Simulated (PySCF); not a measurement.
# The cost of calculations on C5H10Se

C5H10Se (SMILES C[Se]CC1CC1) has 16 atoms, and is taken here as neutral and with spin multiplicity 1. An NMR calculation at the PBE0/6-311G** level (194 basis functions) needed 23 s in PySCF, on 1 thread of an Intel Xeon 6975P-C (Granite Rapids).

Neighbour distances: C–Se 1.95 to 1.98 Å, C–C 1.50 Å, C–H 1.08 to 1.09 Å. NMR calculations with field gradients, computed with PySCF 2.14.0 (with in-house routines). Settings: density fitting. Each run used 1 thread of an Intel Xeon 6975P-C (Granite Rapids).

| Method | Basis | Mean C shielding (ppm) | Mean H shielding (ppm) | HOMO–LUMO gap (eV) | Wall time | Notes |
| --- | --- | --- | --- | --- | --- | --- |
| PBE0 | 6-311G** (194 functions) | 172.4 | 30.73 | 6.50 | 23 s |  |
| ωB97X | 6-31G (92 functions) | 189.9 | 31.80 | 11.34 | 12 s | continuum solvent, dimethylsulfoxide |

No cost ratio is given, since the runs differ in settings.

Times are wall-clock times, each measured once on a host shared with other jobs, which makes it rough. Results belong to these settings; their convergence is not shown here.
